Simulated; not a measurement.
# How long does CCSD(T) take for C2H5Mg?

C2H5Mg has 8 atoms, and is taken here with a charge of +1 and with spin multiplicity 1. A run at the CCSD(T)/def2-TZVPP level (164 basis functions) finished in 41 s, on 2 threads of an Arm Neoverse V2. Every run below took under a minute.

Neighbour distances: C–C 1.39 Å, C–H 1.08 to 1.25 Å. No bond of normal length joins C2H5 and Mg, which come within 2.16 Å. Single points, computed with an electronic-structure code. Settings: def2-TZVPP (164 functions). Hardware for each run: 2 threads of an Arm Neoverse V2.

| Method | Energy (hartree) | Correlation energy (hartree) | HOMO–LUMO gap (eV) | Wall time | Notes |
| --- | --- | --- | --- | --- | --- |
| PBE-D4 | −278.76611 | – | – | 2.4 s |  |
| r²SCAN-D4 | −278.91260 | – | – | 4.4 s |  |
| B3LYP-D4 | −279.03064 | – | – | 2.5 s |  |
| PBE0-D4 | −278.78596 | – | 2.43 | 2.6 s |  |
| ωB97M-V | −278.91569 | – | – | 7.0 s |  |
| CCSD(T) | −278.55247 | −0.60194 | – | 41 s | 3 frozen orbitals |

At the same numerical settings on the same kind of machine, r²SCAN-D4 took about 1.8 times as long as PBE-D4, ωB97M-V about 2.9 times and CCSD(T) about 17 times. The T1 diagnostic reaches 0.049, so coupled cluster is less dependable here than usual.

The CCSD(T) run was launched with `dft run in.yaml --threads 2 --pin off --events-out ev --progress --plain --max-ram 4352MiB`.

Times are wall-clock times, each measured once on a host shared with other jobs, which makes it rough. The times of the program are those of a development build of December 2026. Unless noted, its times include a search for a lower state from other starts. The results hold for the settings shown, and need not be converged.
